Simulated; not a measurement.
# What r²SCAN and CCSD(T) cost for TiH2Se2Cl2

TiH2Se2Cl2 (SMILES [Cl][Ti]([Cl])([SeH])[SeH]) has 7 atoms, and is taken here as neutral and with spin multiplicity 3, which need not be its ground state. A run at the CCSD(T)/def2-SVP level (141 basis functions) finished in 9.2 min, on 2 threads of an Intel Xeon at 2.5 GHz (Skylake/Cascade Lake). Every run below took under ten minutes.

Neighbour distances: Ti–Se 2.58 Å, Ti–Cl 2.20 Å, Se–H 1.47 Å. Single points, computed with an electronic-structure code. Settings: unrestricted. Each one ran with 2 threads of an Intel Xeon at 2.5 GHz (Skylake/Cascade Lake).
- MP2 (def2-TZVPP, 272 functions; 33 frozen orbitals): 7.0 min; energy −6569.78655 hartree, correlation energy −1.28538 hartree
- CCSD(T) (def2-SVP, 141 functions; 33 frozen orbitals): 9.2 min; energy −6568.52678 hartree, correlation energy −1.05498 hartree

No cost ratio is given, since the runs differ in settings.

Another geometry was used too. Neighbour distances: Ti–Se 2.37 to 2.38 Å, Ti–Cl 2.16 to 2.17 Å, Se–H 1.48 Å. Single point, run with an electronic-structure code. Settings: def2-SVPD (186 functions); unrestricted. PBE0 took 1.9 min on 2 threads of an Arm Neoverse V2. Result: energy −6572.27489 hartree.

Another geometry was used too. Neighbour distances: Ti–Se 2.52 Å, Ti–Cl 2.12 Å, Se–H 1.45 Å. Single point, computed with an electronic-structure code. Settings: def2-SVP (141 functions); unrestricted; no search from other starts. r²SCAN-D4 took 25 s on 2 threads of an Intel Xeon at 2.5 GHz (Skylake/Cascade Lake). Result: energy −6573.27854 hartree.

The CCSD(T)/def2-SVP run was launched with `dft run input.yaml --threads 2 --pin off --max-ram 6090MiB --events-out events.jsonl --progress --plain --runs-dir runs`.

Each time is the wall time of a single run on a host shared with other jobs, which makes it rough. The times of the program are those of a development build of December 2026. Unless noted, its times include a search for a lower state from other starts. The results hold for the settings shown, and need not be converged.
